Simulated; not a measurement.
# CH3AlMgN: results and run times by method

CH3AlMgN (SMILES [CH2][N]1[Mg][AlH]1) has 7 atoms, and is taken here as neutral and with spin multiplicity 2. A run at the r²SCAN-D4/def2-SVP level (79 basis functions) needed 13 s, on 1 thread of an Arm Neoverse N1. Every run below took under a minute.

Neighbour distances include: Mg–Al 2.55 Å, Al–N 1.83 Å, Mg–N 2.30 Å, C–N 1.29 Å. Single points, computed with an electronic-structure code. Settings: unrestricted. Each one ran with 1 thread of an Arm Neoverse N1.
- r²SCAN-D4 (def2-SVP, 79 functions; no search from other starts): 13 s; energy −536.76299 hartree
- HF (STO-3G, 31 functions): 2.1 s; energy −528.79273 hartree

No cost ratio is given, since the runs differ in settings. ⟨S²⟩ of the unrestricted determinant reaches 1.35, against 0.75 for a pure spin state.

The r²SCAN-D4/def2-SVP run was launched with `dft run input.yaml --threads 1 --pin off --max-ram 2610MiB --events-out events.jsonl --progress --plain --runs-dir runs`.

Times are wall-clock times, each measured once on a host shared with other jobs, which makes it rough. The program was a development build of December 2026, and later builds may differ in speed. Unless noted, its times include a search for a lower state from other starts. The results hold for the settings shown, and need not be converged.
